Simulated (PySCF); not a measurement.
How long does PBE0 take for C6H8N2?

C6H8N2 (SMILES CNc1ccccn1) has 16 atoms, and is taken here as neutral and with spin multiplicity 1. An NMR calculation at the PBE0/pcSseg-2 level (400 basis functions) finished in 3.8 min in PySCF, on 2 threads of an Intel Xeon at 2.5 GHz.

Neighbour distances: C–N 1.32 to 1.43 Å, C–C 1.38 to 1.40 Å, N–H 1.00 Å, C–H 1.08 to 1.10 Å. NMR calculations, computed with PySCF 2.14.0 (with in-house routines). Settings: pcSseg-2 (400 functions); density fitting. Hardware for each run: 2 threads of an Intel Xeon at 2.5 GHz.

Method   Mean C shielding (ppm)  Mean H shielding (ppm)  HOMO–LUMO gap (eV)  Wall time  Notes
KT3      70.5                    26.47                   3.68                4.1 min
B97-2    65.3                    26.37                   5.22                3.2 min
PBE0     63.7                    26.22                   5.49                3.8 min    also field gradients
ωB97X-D  62.2                    26.33                   8.95                4.1 min

On like hardware and at like settings, ωB97X-D took about as long as KT3. No ratio to KT3 is drawn for PBE0, since the runs differ in settings.

Each time is the wall time of a single run on a host shared with other jobs, which makes it rough. The results hold for the settings shown, and need not be converged.
